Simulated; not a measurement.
# CH2BSi: results and run times by method

CH2BSi has 5 atoms, and is taken here with a charge of −1 and with spin multiplicity 1. A run at the CCSD(T)/def2-TZVPPD level (156 basis functions) took 13 s, on 2 threads of an Arm Neoverse V1. Every run below took under a minute.

Neighbour distances: Si–C 1.67 Å, B–C 1.46 Å, B–H 1.22 Å. Single points, run with an electronic-structure code. Settings: def2-TZVPPD (156 functions). Hardware for each run: 2 threads of an Arm Neoverse V1.
- PBE-D4: 1.4 s; energy −353.39566 hartree
- r²SCAN-D4: 2.8 s; energy −353.56327 hartree
- B3LYP-D4: 2.0 s; energy −353.67077 hartree
- PBE0-D4: 1.8 s; energy −353.42348 hartree, HOMO–LUMO gap 3.47 eV
- ωB97M-V: 6.5 s; energy −353.58158 hartree
- CCSD(T) (7 frozen orbitals): 13 s; energy −353.02905 hartree, correlation energy −0.42706 hartree

At the same numerical settings on the same kind of machine, r²SCAN-D4 took about 2.0 times as long as PBE-D4, ωB97M-V about 4.7 times and CCSD(T) about 8.9 times.

The CCSD(T) run was launched with `dft run in.yaml --threads 2 --pin off --events-out ev --progress --plain --max-ram 4352MiB`.

Each time is the wall time of a single run on a host shared with other jobs, which makes it rough. The program was a development build of December 2026, and later builds may differ in speed. Unless noted, its times include a search for a lower state from other starts. The results hold for the settings shown, and need not be converged.
